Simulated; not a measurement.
# ZrInSe3 at 2 levels of theory: results, times and hardware

The system is a crystal of composition ZrInSe3. A run at the r²SCAN level (10 atoms, 6×6×6 k mesh) finished in 3.7 min, on 1 thread of an Intel Xeon at 2.5 GHz (Skylake/Cascade Lake). Every run below took under ten minutes.

Cell: 10 atoms, space group R-3, edges of 7.639 Å, angles of 53.8°, 26.93 Å³ per atom. Single points with forces and stress, computed with an electronic-structure code. Settings: a 6×6×6 k mesh; no spin polarisation. Each run used 1 thread of an Intel Xeon at 2.5 GHz (Skylake/Cascade Lake).
- PBE (plane waves to 420 eV with PAW; also bands on a path, DOS, Bader charges and populations): 9.1 min; no gap, pressure 0.0 GPa, largest force 0.001 eV/Å
- r²SCAN (plane waves to 500 eV with PAW): 3.7 min; no gap, pressure −1.2 GPa, largest force 0.080 eV/Å

No cost ratio is given, since the runs differ in settings.

The r²SCAN run was launched with `dft run input.yaml --threads 1 --pin off --max-ram 2560MiB --backend cpu --events-out ev --progress --plain --runs-dir out`.

Each time is the wall time of a single run on a shared host, where other jobs can slow it. The program was a development build of December 2026, and later builds may differ in speed. Results belong to these settings; their convergence is not shown here.
